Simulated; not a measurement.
# Timings for B2SiH4F: r²SCAN, CCSD(T) and more

B2SiH4F (SMILES B[SiH]BF) has 8 atoms, and is taken here as neutral and with spin multiplicity 2. A run at the CCSD(T)/def2-SVP level (80 basis functions) finished in 15 s, on 1 thread of an Arm Neoverse V1.

Neighbour distances: B–Si 1.96 to 2.01 Å, B–F 1.33 Å, Si–H 1.50 Å, B–H 1.21 Å. Single points, run with an electronic-structure code. Settings: unrestricted. Hardware for each run: 1 thread of an Arm Neoverse V1.
- MP2 (def2-TZVPP, 191 functions; 8 frozen orbitals): 7.8 s; energy −440.66769 hartree, correlation energy −0.54638 hartree
- CCSD(T) (def2-SVP, 80 functions; 8 frozen orbitals): 15 s; energy −440.32564 hartree, correlation energy −0.48691 hartree

No ratio is drawn from the two times, since the runs differ in settings.

Another geometry was used too. Neighbour distances: B–Si 1.91 to 1.94 Å, B–F 1.33 Å, Si–H 1.48 Å, B–H 1.17 to 1.18 Å. Single point, computed with an electronic-structure code. Settings: def2-SVP (80 functions); unrestricted; no search from other starts. r²SCAN-D4 took 4.2 s on 1 thread of an Arm Neoverse V1. Result: energy −441.08557 hartree.

The CCSD(T)/def2-SVP run was launched with `dft run input.yaml --threads 1 --pin off --max-ram 2610MiB --events-out events.jsonl --progress --plain --runs-dir runs`.

Times are wall-clock times, each measured once on a host shared with other jobs, which makes it rough. The program was a development build of December 2026, and later builds may differ in speed. Unless noted, its times include a search for a lower state from other starts. Results belong to these settings; their convergence is not shown here.
